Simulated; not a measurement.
# SnSi2H6O8Cl2 at 11 levels of theory: results, times and hardware

SnSi2H6O8Cl2 (SMILES O[Si](O)(O)[O][Sn]([Cl])([Cl])[O][Si](O)(O)O) has 19 atoms, and is taken here as neutral and with spin multiplicity 1. A run at the CCSD(T)/def2-TZVPP level (550 basis functions) needed 88 s, on one NVIDIA H100 GPU and 11 threads of an AMD EPYC 7R13 (Zen 3). Every run below took under five minutes.

Neighbour distances: Sn–Cl 2.28 to 2.29 Å, Sn–O 1.93 Å, Si–O 1.62 to 1.65 Å, O–H 0.96 to 0.97 Å. Single points, computed with an electronic-structure code. Settings: core potential. Each run used one NVIDIA H100 GPU and 11 threads of an AMD EPYC 7R13 (Zen 3).

| Method | Basis | Energy (hartree) | Correlation energy (hartree) | HOMO–LUMO gap (eV) | Dipole (D) | Wall time | Notes |
| --- | --- | --- | --- | --- | --- | --- | --- |
| LDA | def2-TZVPP (550 functions) | −2310.14526 | – | 3.93 | – | 4.1 s |  |
| revPBE-D4 | def2-TZVPP (550 functions) | −2319.59772 | – | 4.11 | – | 7.5 s |  |
| B97M-V | def2-TZVPP (550 functions) | −2319.46115 | – | 4.84 | – | 4.6 s |  |
| r²SCAN | def2-TZVPP (550 functions) | −2319.71477 | – | – | 3.65 | 6.0 s | also forces |
| HSE06-D4 | def2-TZVPP (550 functions) | −2318.80483 | – | 5.96 | – | 9.0 s |  |
| PBE0-D4 | def2-TZVPP (550 functions) | −2318.86165 | – | 6.74 | – | 5.5 s |  |
| r²SCAN0-D4 | def2-TZVPP (550 functions) | −2319.58966 | – | 7.16 | – | 4.1 s |  |
| PBE-QIDH | def2-TZVPP (550 functions) | −2318.25111 | – | – | – | 4.7 s | 32 frozen orbitals |
| MP2 | def2-QZVPP (998 functions) | −2316.89186 | −3.24822 | – | – | 9.5 s | 32 frozen orbitals |
| RPA@PBE | def2-TZVPP (550 functions) | −2317.63489 | −4.25108 | – | – | 8.0 s | 32 frozen orbitals |
| CCSD(T) | def2-TZVPP (550 functions) | −2316.52029 | −2.95492 | – | – | 88 s | 32 frozen orbitals |

No ratio to LDA/def2-TZVPP is drawn for the higher levels, because of different settings or a GPU on a shared host.

The CCSD(T)/def2-TZVPP run was launched with `dft run in.yaml --threads 11 --pin off --events-out ev --progress --plain --max-ram 174080MiB --backend cuda --devices 0, --max-vram 75GiB`.

Each time is the wall time of a single run on a shared host, where other jobs can slow it. The program was a development build of December 2026, and later builds may differ in speed. Unless noted, its times include a search for a lower state from other starts. The results hold for the settings shown, and need not be converged.
